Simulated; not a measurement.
# GaPHCl at 10 levels of theory: results, times and hardware

GaPHCl has 4 atoms, and is taken here as neutral and with spin multiplicity 1. A run at the CCSDT(Q)/cc-pVDZ level (68 basis functions) needed 2.8 s, on one NVIDIA H100 GPU and 2 threads of an AMD EPYC 7R13 (Zen 3). Every run below took under a minute.

Neighbour distances: Ga–Cl 2.16 Å, Ga–P 2.32 Å, Ga–H 1.56 Å. Single points, run with an electronic-structure code. Settings: cc-pVDZ (68 functions).

| Method | Energy (hartree) | Correlation energy (hartree) | Wall time | Hardware | Notes |
| --- | --- | --- | --- | --- | --- |
| PBE | −2726.32559 | – | 19 s | 1 thread, AMD EPYC 7R13 (Zen 3) | unrestricted |
| r²SCAN | −2726.90192 | – | 46 s | 1 thread, AMD EPYC 7R13 (Zen 3) | unrestricted |
| HF | −2724.06873 | – | 8.0 s | 1 thread, AMD EPYC 7R13 (Zen 3) | unrestricted |
| B3LYP | −2727.05085 | – | 19 s | 1 thread, AMD EPYC 7R13 (Zen 3) | unrestricted |
| HSE06 | −2726.42203 | – | 18 s | 1 thread, AMD EPYC 7R13 (Zen 3) | unrestricted |
| ωB97M-V | −2726.81728 | – | 41 s | 1 thread, AMD EPYC 7R13 (Zen 3) | unrestricted |
| B2PLYP | −2726.27244 | – | 17 s | 1 thread, AMD EPYC 7R13 (Zen 3) | 24 frozen orbitals; unrestricted |
| RPA@PBE | −2724.51116 | −0.48469 | 29 s | 1 thread, AMD EPYC 7R13 (Zen 3) | 24 frozen orbitals; unrestricted |
| CCSD(T) | −2724.35915 | −0.33257 | 5.0 s | 1 thread, AMD EPYC 7R13 (Zen 3) | 24 frozen orbitals |
| CCSDT(Q) | −2724.36305 | −0.33645 | 2.8 s | 1 × NVIDIA H100 + 2 threads, AMD EPYC 7R13 (Zen 3) | 24 frozen orbitals |

No ratio to PBE is drawn for the higher levels, because of different hardware or settings or searches for a lower state. ⟨S²⟩ of the unrestricted determinant reaches 1.01, against 0.00 for a pure spin state. CCSDT(Q) lies 3.90 millihartree below CCSD(T).

The CCSDT(Q) run was launched with `dft run in.yaml --threads 2 --pin off --events-out ev --progress --plain --max-ram 15360MiB --backend cuda --devices 0, --max-vram 18GiB`.

Times are wall-clock times, each measured once on a host shared with other jobs, which makes it rough. Other jobs may have used the GPU too. The times of the program are those of a development build of December 2026. Unless noted, its times include a search for a lower state from other starts. Results belong to these settings; their convergence is not shown here.
